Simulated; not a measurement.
# EuN at 5 levels of theory: results, times and hardware

The system is a crystal of composition EuN. A run at the r²SCANh level (2 atoms, 6×6×6 k mesh) needed 90 s, on 4 threads of an Arm Neoverse V1, building on an earlier run. Every run below took under five minutes.

Cell: 2 atoms, space group Fm-3m, edges of 3.545 Å, angles of 60°, 15.76 Å³ per atom. Single points with forces, stress and populations, run with an electronic-structure code.
- PBE+U (plane waves to 420 eV with PAW; 10×10×10 mesh; U = 7 eV on Eu; no spin polarisation): 4.0 s on 4 threads of an Arm Neoverse V1; gap 0.20 eV, pressure −0.5 GPa
- r²SCAN+U (plane waves to 500 eV with PAW; 7×7×7 mesh; U = 2 eV on Eu; spin-polarised): 4.1 s on 2 threads of an Intel Xeon Gold 6455B (Sapphire Rapids); no gap, pressure 4.6 GPa, net moment 6.00 μB
- r²SCANh (plane waves to 500 eV with PAW; 6×6×6 mesh; spin-polarised; started from an earlier run; also DOS): 90 s on 4 threads of an Arm Neoverse V1; no gap, pressure 0.3 GPa, net moment 6.00 μB

No ratio to PBE+U is drawn for r²SCAN+U or r²SCANh, since the runs differ in hardware or settings.

Starting cell: 2 atoms, space group Fm-3m, edges of 3.585 Å, angles of 60°, 16.28 Å³ per atom. Relaxations of cell and atoms, run with an electronic-structure code. Further output: populations. Settings: an 18×18×18 k mesh; spin-polarised.
- PBE (plane waves to 420 eV with PAW; also fields on a grid): 95 s on 1 thread of an Arm Neoverse V1; relaxed volume 16.02 Å³/atom, no gap, net moment 6.00 μB
- r²SCAN (plane waves to 500 eV with PAW): 2.7 min on 1 thread of an Arm Neoverse V2; relaxed volume 16.02 Å³/atom, no gap, net moment 6.00 μB

No ratio is drawn from the two times, since the runs differ in hardware and settings.

The r²SCANh run was launched with `dft run input.yaml --threads 4 --pin off --max-ram 6144MiB --backend cpu --events-out ev --progress --plain --runs-dir out`.

Each time is the wall time of a single run on a host shared with other jobs, which makes it rough. The program was a development build of December 2026, and later builds may differ in speed. With spin, its times can include a search for a lower state. Gaps are read on the k mesh, which can miss the band edges. Some runs may not have reached the lowest state. The results hold for the settings shown, and need not be converged.
